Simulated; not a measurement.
# Timings for SnSiH4F: MP2 and CCSD(T)

SnSiH4F (SMILES F[SiH-][SnH3]) has 7 atoms, and is taken here with a charge of −1 and with spin multiplicity 1. A run at the CCSD(T)/def2-SVPD level (111 basis functions) took 6.3 s, on 2 threads of an Intel Xeon 6975P-C (Granite Rapids). Every run below took under ten seconds.

Neighbour distances: Sn–Si 2.75 Å, Si–F 1.76 Å, Sn–H 1.78 to 1.79 Å, Si–H 1.57 Å. Single points, run with an electronic-structure code. Settings: core potential. Each run used 2 threads of an Intel Xeon 6975P-C (Granite Rapids).
- MP2 (def2-TZVPPD, 212 functions; 10 frozen orbitals): 2.9 s; energy −604.86770 hartree, correlation energy −0.72914 hartree
- CCSD(T) (def2-SVPD, 111 functions; 10 frozen orbitals): 6.3 s; energy −604.40573 hartree, correlation energy −0.49676 hartree

No ratio is drawn from the two times, since the runs differ in settings.

The CCSD(T)/def2-SVPD run was launched with `dft run input.yaml --threads 2 --pin off --max-ram 4350MiB --events-out events.jsonl --progress --plain --runs-dir runs`.

Times are wall-clock times, each measured once on a shared host, where other jobs can slow it. The program was a development build of December 2026, and later builds may differ in speed. Unless noted, its times include a search for a lower state from other starts. Results belong to these settings; their convergence is not shown here.
